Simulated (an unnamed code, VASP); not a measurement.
# What PBE and r²SCAN cost for CaGe

The system is a crystal of composition CaGe. A run at the r²SCAN level (2 atoms, 10×10×10 k mesh) needed 6.1 min in VASP, with 1 MPI rank on an AMD EPYC 7R13 (Zen 3).

Starting cell: 2 atoms, space group I4mm, edges of 4.220 Å, angles of 123.6°, 123.6° and 83.9°, 24.96 Å³ per atom. Relaxation of cell and atoms, computed with the unnamed code. Settings: plane waves to 420 eV with PAW; a 6×6×6 k mesh; no spin polarisation; PBE. Result: relaxed volume 28.46 Å³/atom, no gap.

Another cell: 2 atoms, space group Fm-3m, edges of 4.050 Å, angles of 60°, 23.49 Å³ per atom. Single point, run with VASP 6.6.1. Settings: plane waves to 550 eV with PAW (Ca_sv, Ge_d); a 10×10×10 k mesh; no spin polarisation. r²SCAN took 6.1 min with 1 MPI rank on an AMD EPYC 7R13 (Zen 3). Result: no gap, pressure 10.2 GPa.

The time of r²SCAN includes a first step with PBE, which took 84 s.

Each step of the r²SCAN run was launched with `mpirun -np 1 vasp_std > vasp.out`.

Times are wall-clock times, each measured once on a host shared with other jobs, which makes it rough. The results hold for the settings shown, and need not be converged.
